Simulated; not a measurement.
# The cost of calculations on W8C7

The system is a supercell of composition W8C7. A run at the r²SCAN level (15 atoms, 4×4×3 k mesh) took 22 s, on 4 threads of an AMD EPYC 7R43 (Zen 3).

Cell: 15 atoms, edges of 5.844, 5.844 and 5.693 Å, angles of 90°, 90° and 120°, 11.23 Å³ per atom. Single points with forces, run with an electronic-structure code. Settings: a 4×4×3 k mesh; no spin polarisation. Each one ran with 4 threads of an AMD EPYC 7R43 (Zen 3).
- LDA (plane waves to 420 eV with PAW (an earlier set)): 11 s; no gap, largest force 0.169 eV/Å
- PBEsol (plane waves to 420 eV with PAW (an earlier set)): 11 s; no gap, largest force 0.125 eV/Å
- r²SCAN (plane waves to 500 eV with PAW (an earlier set)): 22 s; no gap, largest force 0.023 eV/Å

No ratio to LDA is drawn for r²SCAN, since the runs differ in settings.

The r²SCAN run was launched with `dft run input.yaml --threads 4 --pin off --max-ram 9420MiB --backend cpu --events-out ev --progress --plain --runs-dir out`.

Each time is the wall time of a single run on a host shared with other jobs, which makes it rough. The times of the program are those of a development build of December 2026. The results hold for the settings shown, and need not be converged.
